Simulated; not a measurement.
# C4H8O2 at 4 levels of theory: results, times and hardware

C4H8O2 (SMILES COC1(C)CO1) has 14 atoms, and is taken here as neutral and with spin multiplicity 1. A run at the CCSD(T)/def2-SVP level (124 basis functions) needed 34 s, on 2 threads of an Arm Neoverse V1. Every run below took under a minute.

Neighbour distances: C–O 1.39 to 1.44 Å, C–C 1.47 to 1.51 Å, C–H 1.11 Å. Single points, run with an electronic-structure code. Hardware for each run: 2 threads of an Arm Neoverse V1.

| Method | Basis | Energy (hartree) | Correlation energy (hartree) | HOMO–LUMO gap (eV) | Dipole (D) | Wall time | Notes |
| --- | --- | --- | --- | --- | --- | --- | --- |
| PBE0 | def2-SVPD (190 functions) | −307.08193 | – | 8.78 | 1.33 | 8.4 s | also forces |
| MP2 | def2-TZVPP (298 functions) | −307.07099 | −1.15317 | – | – | 11 s | 6 frozen orbitals |
| CCSD(T) | def2-SVP (124 functions) | −306.57286 | −1.01039 | – | – | 34 s | 6 frozen orbitals |

No ratio to PBE0/def2-SVPD is drawn for MP2/def2-TZVPP or CCSD(T)/def2-SVP, since the runs differ in settings.

Another geometry was used too. Neighbour distances: C–O 1.38 to 1.41 Å, C–C 1.47 to 1.51 Å, C–H 1.08 to 1.10 Å. Single point, computed with an electronic-structure code. Settings: def2-SVP (124 functions); no search from other starts. r²SCAN-D4 took 2.5 s on 2 threads of an Arm Neoverse V1. Result: energy −307.22933 hartree, HOMO–LUMO gap 7.89 eV.

The CCSD(T)/def2-SVP run was launched with `dft run input.yaml --threads 2 --pin off --max-ram 5220MiB --events-out events.jsonl --progress --plain --runs-dir runs`.

Times are wall-clock times, each measured once on a host shared with other jobs, which makes it rough. The program was a development build of December 2026, and later builds may differ in speed. Unless noted, its times include a search for a lower state from other starts. Results belong to these settings; their convergence is not shown here.
